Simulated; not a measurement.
# B4O2 at 9 levels of theory: results, times and hardware

B4O2 has 6 atoms, and is taken here as neutral and with spin multiplicity 3, which need not be its ground state. A run at the MP2/def2-QZVPPD level (378 basis functions) finished in 24 s, on 4 threads of an Intel Xeon Platinum 8488C (Sapphire Rapids). Every run below took under a minute.

Neighbour distances: B–O 1.20 Å, B–B 1.52 to 1.63 Å. Single points, computed with an electronic-structure code. Settings: unrestricted. Each one ran with 4 threads of an Intel Xeon Platinum 8488C (Sapphire Rapids).

| Method | Basis | Energy (hartree) | Correlation energy (hartree) | Wall time | Notes |
| --- | --- | --- | --- | --- | --- |
| LDA | def2-TZVPPD | −247.75097 | – | 1.8 s |  |
| PBE-D4 | def2-TZVPPD | −249.62387 | – | 3.0 s |  |
| r²SCAN-D4 | def2-TZVPPD | −249.79278 | – | 4.8 s |  |
| B3LYP-D4 | def2-TZVPPD | −249.95289 | – | 4.2 s |  |
| PBE0-D4 | def2-SVPD (126 functions) | −249.35671 | – | 1.9 s |  |
| ωB97M-V | def2-TZVPPD | −249.85616 | – | 9.5 s |  |
| B2PLYP | def2-TZVPPD | −249.74366 | – | 8.8 s | 6 frozen orbitals |
| MP2 | def2-QZVPPD (378 functions) | −249.40712 | −0.82819 | 24 s | 6 frozen orbitals |
| CCSD(T) | def2-TZVPPD | −249.39639 | −0.82822 | 52 s | 6 frozen orbitals |

No ratio to PBE-D4/def2-TZVPPD is drawn for the higher levels, because of different settings or searches for a lower state.

Neighbour distances at the start: B–O 1.22 Å, B–B 1.54 to 1.63 Å. Geometry optimisations, computed with an electronic-structure code. Settings: unrestricted.

| Method | Basis | Energy (hartree) | Wall time | Hardware |
| --- | --- | --- | --- | --- |
| PBE-D4 | def2-SVP (84 functions) | −249.34408 | 9.8 s | 2 threads, Intel Xeon at 2.5 GHz (Skylake/Cascade Lake) |
| r²SCAN-D4 | def2-TZVPP (186 functions) | −249.79252 | 19 s | 4 threads, Intel Xeon at 2.7 GHz |
| B3LYP-D4 | def2-TZVPP (186 functions) | −249.95235 | 20 s | 4 threads, Intel Xeon at 2.7 GHz |

No ratio to PBE-D4/def2-SVP is drawn for r²SCAN-D4/def2-TZVPP or B3LYP-D4/def2-TZVPP, since the runs differ in hardware and settings.

The MP2/def2-QZVPPD run was launched with `dft run input.yaml --threads 4 --pin off --max-ram 10240MiB --backend cpu --events-out ev --progress --plain --runs-dir out`.

Times are wall-clock times, each measured once on a host shared with other jobs, which makes it rough. The times of the program are those of a development build of December 2026. Unless noted, its times include a search for a lower state from other starts. The results hold for the settings shown, and need not be converged.
